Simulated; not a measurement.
# How long does CCSD(T) take for CH7InSi?

CH7InSi (SMILES C[SiH2][InH2]) has 10 atoms, and is taken here as neutral and with spin multiplicity 1. A run at the CCSD(T)/def2-TZVPP level (221 basis functions) took 3.9 min, on 2 threads of an Arm Neoverse N1. Every run below took under five minutes.

Neighbour distances include: In–Si 2.58 Å, Si–C 1.89 Å, In–H 1.73 Å, Si–H 1.49 Å. Single points, computed with an electronic-structure code. Settings: core potential. Hardware for each run: 2 threads of an Arm Neoverse N1.

| Method | Basis | Energy (hartree) | Correlation energy (hartree) | HOMO–LUMO gap (eV) | Dipole (D) | Wall time | Notes |
| --- | --- | --- | --- | --- | --- | --- | --- |
| LDA | def2-TZVPP (221 functions) | −520.03746 | – | 3.12 | – | 2.8 s |  |
| BLYP-D4 | def2-TZVPP (221 functions) | −521.87665 | – | 3.17 | – | 6.5 s |  |
| B97M-V | def2-TZVPP (221 functions) | −521.88109 | – | 3.53 | – | 22 s |  |
| r²SCAN-D4 | def2-TZVPP (221 functions) | −521.96382 | – | 3.72 | 1.03 | 12 s | also forces |
| HSE06-D4 | def2-TZVPP (221 functions) | −521.76421 | – | 4.25 | – | 8.0 s |  |
| PBE0-D4 | def2-TZVPP (221 functions) | −521.77600 | – | 5.00 | – | 7.0 s |  |
| ωB97X-V | def2-TZVPP (221 functions) | −521.87043 | – | 8.96 | – | 21 s |  |
| B2PLYP | def2-TZVPP (221 functions) | −521.56329 | – | – | – | 13 s | 10 frozen orbitals |
| MP2 | def2-QZVPP (419 functions) | −520.91688 | −0.81248 | – | – | 41 s | 10 frozen orbitals |
| RPA@PBE | def2-TZVPP (221 functions) | −521.06003 | −1.01597 | – | – | 13 s | 10 frozen orbitals |
| CCSD(T) | def2-TZVPP (221 functions) | −520.75735 | −0.66526 | – | – | 3.9 min | 10 frozen orbitals |

With matching settings and hardware, B2PLYP/def2-TZVPP took about 4.6 times as long as LDA/def2-TZVPP, RPA@PBE/def2-TZVPP about 4.6 times and CCSD(T)/def2-TZVPP about 82 times. No ratio to LDA/def2-TZVPP is drawn for r²SCAN-D4/def2-TZVPP or MP2/def2-QZVPP, since the runs differ in settings.

Neighbour distances at the start include: In–Si 2.61 Å, Si–C 1.91 Å, In–H 1.76 Å, Si–H 1.51 Å. Geometry optimisations, run with an electronic-structure code. Settings: core potential. Each run used 1 thread of an Arm Neoverse V2.

| Method | Basis | Energy (hartree) | Correlation energy (hartree) | Dipole (D) | Wall time |
| --- | --- | --- | --- | --- | --- |
| PBE0-D4 | def2-SVP (93 functions) | −521.62096 | – | 0.84 | 25 s |
| MP2 | def2-TZVP | −520.67140 | −0.58158 | – | 1.7 min |

No ratio is drawn from the two times, since the runs differ in settings.

The CCSD(T)/def2-TZVPP run was launched with `dft run in.yaml --threads 2 --pin off --events-out ev --progress --plain --max-ram 4352MiB`.

Each time is the wall time of a single run on a host shared with other jobs, which makes it rough. The program was a development build of December 2026, and later builds may differ in speed. Unless noted, its times include a search for a lower state from other starts. Results belong to these settings; their convergence is not shown here.
